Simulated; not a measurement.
# CH3Cl3O: results and run times by method

CH3Cl3O has 8 atoms, and is taken here as neutral and with spin multiplicity 1. A geometry optimisation at the PBE0-D4/def2-SVPD level (148 basis functions) finished in 95 s, on 1 thread of an Intel Xeon Platinum 8488C (Sapphire Rapids). Every run below took under five minutes.

Neighbour distances at the start: C–Cl 1.78 to 1.79 Å, O–H 0.97 Å, C–H 1.10 Å. No bond of normal length joins H2O and CHCl3, which come within 2.04 Å. Geometry optimisations, computed with an electronic-structure code. Settings: def2-SVPD (148 functions). Each one ran with 1 thread of an Intel Xeon Platinum 8488C (Sapphire Rapids).

| Method | Energy (hartree) | Dipole (D) | Wall time |
| --- | --- | --- | --- |
| PBE-D4 | −1494.55260 | 3.64 | 31 s |
| PBE0-D4 | −1494.66270 | 3.72 | 95 s |

No ratio is drawn from the two times, because of possibly different numbers of steps.

The PBE0-D4 run was launched with `dft run input.yaml --threads 1 --pin off --max-ram 2560MiB --backend cpu --events-out ev --progress --plain --runs-dir out`.

Times are wall-clock times, each measured once on a shared host, where other jobs can slow it. The times of the program are those of a development build of December 2026. Unless noted, its times include a search for a lower state from other starts. Results belong to these settings; their convergence is not shown here.
